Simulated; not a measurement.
# How long does MP2 take for W2O6?

W2O6 has 8 atoms, and is taken here with a charge of +1 and with spin multiplicity 4, which need not be its ground state. A run at the MP2/def2-TZVP level (266 basis functions) took 26 s, on 4 threads of an Arm Neoverse V1, building on an earlier run. Every run below took under a minute.

Neighbour distances: W–W 2.89 Å, W–O 1.77 to 1.94 Å. Single points, computed with an electronic-structure code. Settings: def2-TZVP (266 functions); unrestricted; no search from other starts; core potential; started from an earlier run. Hardware for each run: 4 threads of an Arm Neoverse V1.
- LDA: 4.7 s; energy −582.25232 hartree
- PBE-D4: 10 s; energy −585.28941 hartree
- r²SCAN-D4: 19 s; energy −585.49245 hartree
- B3LYP-D4: 19 s; energy −585.64116 hartree
- PBE0-D4: 24 s; energy −585.08705 hartree
- MP2 (6 frozen orbitals): 26 s; energy −584.06701 hartree, correlation energy −2.10661 hartree

No ratio to PBE-D4 is drawn for the higher levels, because of a start from an earlier run. ⟨S²⟩ of the unrestricted determinant reaches 4.50, against 3.75 for a pure spin state.

The MP2 run was launched with `dft run in.yaml --threads 4 --pin off --events-out ev --progress --plain --max-ram 4787MiB`.

Times are wall-clock times, each measured once on a shared host, where other jobs can slow it. The times of the program are those of a development build of December 2026. The results hold for the settings shown, and need not be converged.
